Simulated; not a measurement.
# CH2AlSiSn at 2 levels of theory: results, times and hardware

CH2AlSiSn has 6 atoms, and is taken here with a charge of −1 and with spin multiplicity 1. A run at the r²SCAN-D4/def2-SVPD level (116 basis functions) took 6.0 s, on 2 threads of an Arm Neoverse V2. Every run below took under ten seconds.

Neighbour distances include: Sn–Si 2.42 Å, Al–Sn 2.59 Å, Al–Si 2.49 Å, Si–C 1.78 Å. Single points, computed with an electronic-structure code. Hardware for each run: 2 threads of an Arm Neoverse V2.

| Method | Basis | Energy (hartree) | Wall time | Notes |
| --- | --- | --- | --- | --- |
| r²SCAN-D4 | def2-SVPD (116 functions) | −785.31403 | 6.0 s | no search from other starts; core potential |
| HF | STO-3G (52 functions) | −6526.09373 | 1.7 s |  |

No ratio is drawn from the two times, since the runs differ in settings.

The r²SCAN-D4/def2-SVPD run was launched with `dft run input.yaml --threads 2 --pin off --max-ram 4350MiB --events-out events.jsonl --progress --plain --runs-dir runs`.

Each time is the wall time of a single run on a shared host, where other jobs can slow it. The times of the program are those of a development build of December 2026. Unless noted, its times include a search for a lower state from other starts. Results belong to these settings; their convergence is not shown here.
